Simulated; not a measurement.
# SiPH2 at 14 levels of theory: results, times and hardware

SiPH2 has 4 atoms, and is taken here as neutral and with spin multiplicity 4, which need not be its ground state. A run at the CCSD(T)/def2-QZVPP level (200 basis functions) finished in 40 s, on 4 threads of an Intel Xeon Platinum 8259CL (Cascade Lake). Every run below took under a minute.

Neighbour distances: Si–P 2.27 Å, P–H 1.43 Å, Si–H 1.50 Å. Single points, run with an electronic-structure code. Settings: unrestricted.

| Method | Basis | Energy (hartree) | Correlation energy (hartree) | Dipole (D) | Wall time | Hardware | Notes |
| --- | --- | --- | --- | --- | --- | --- | --- |
| LDA | cc-pVDZ (46 functions) | −629.45718 | – | – | 0.69 s | 1 thread, Arm Neoverse V1 |  |
| PBE | cc-pVDZ (46 functions) | −631.60312 | – | – | 1.2 s | 1 thread, Arm Neoverse V1 |  |
| r²SCAN | cc-pVDZ (46 functions) | −631.86376 | – | 0.64 | 3.5 s | 1 thread, Arm Neoverse V1 | also forces |
| HF | cc-pVDZ (46 functions) | −630.74574 | – | – | 0.48 s | 1 thread, Arm Neoverse V1 |  |
| B3LYP | cc-pVDZ (46 functions) | −631.94944 | – | – | 1.7 s | 1 thread, Arm Neoverse V1 |  |
| PBE0 | cc-pVDZ (46 functions) | −631.66385 | – | 0.63 | 2.3 s | 1 thread, Arm Neoverse V1 | also forces |
| ωB97M-V | cc-pVDZ (46 functions) | −631.85580 | – | 0.60 | 11 s | 1 thread, Arm Neoverse V1 | also forces |
| B2PLYP | cc-pVDZ (46 functions) | −631.64837 | – | – | 1.8 s | 1 thread, Arm Neoverse V1 | 10 frozen orbitals |
| MP2 | def2-SVP (46 functions) | −630.70146 | −0.15872 | – | 1.5 s | 1 thread, Arm Neoverse V1 | 10 frozen orbitals |
| RPA@PBE | cc-pVDZ (46 functions) | −631.06235 | −0.33768 | – | 1.6 s | 1 thread, Arm Neoverse V1 | 10 frozen orbitals |
| BCCD | cc-pVDZ (46 functions) | −630.94521 | −0.19947 | – | 1.8 s | 1 thread, Arm Neoverse V1 | 10 frozen orbitals |
| CCSD(T) | cc-pVDZ (46 functions) | −630.95146 | −0.20572 | – | 3.2 s | 1 thread, Arm Neoverse V1 | 10 frozen orbitals; no search from other starts; also forces |
| CCSD(T) | def2-TZVPP (112 functions) | −631.01806 | −0.25648 | – | 8.0 s | 1 × NVIDIA H100 + 2 threads, AMD EPYC 7R13 (Zen 3) | 10 frozen orbitals |
| CCSD(T) | def2-QZVPP (200 functions) | −631.05114 | −0.27130 | – | 40 s | 4 threads, Intel Xeon Platinum 8259CL (Cascade Lake) | 10 frozen orbitals |
| CCSDT(Q) | cc-pVDZ (46 functions) | −630.95313 | −0.20739 | – | 30 s | 1 thread, Arm Neoverse V1 | 10 frozen orbitals |

No ratio to PBE/cc-pVDZ is drawn for the higher levels, because of different hardware or settings or searches for a lower state.

Another geometry was used too. Neighbour distances: Si–P 2.28 Å, P–H 1.41 Å, Si–H 1.53 Å. The geometry need not be a minimum. Single points, computed with an electronic-structure code. Hardware for each run: 1 thread of an Arm Neoverse V1.

| Method | Basis | Energy (hartree) | Wall time | Notes |
| --- | --- | --- | --- | --- |
| PBE | cc-pVDZ (46 functions) | −631.60294 | 1.4 s | unrestricted |
| SC-NEVPT2(7,5) | def2-SVP (46 functions) | −630.69278 | 1.7 s | frozen core; restricted open-shell |

No cost ratio is given, since the runs differ in settings.

The CCSD(T)/def2-QZVPP run was launched with `dft run in.yaml --threads 4 --pin off --events-out ev --progress --plain --max-ram 9574MiB`.

Each time is the wall time of a single run on a shared host, where other jobs can slow it. Other jobs may have used the GPU too. The times of the program are those of a development build of December 2026. Unless noted, its times include a search for a lower state from other starts. The results hold for the settings shown, and need not be converged.
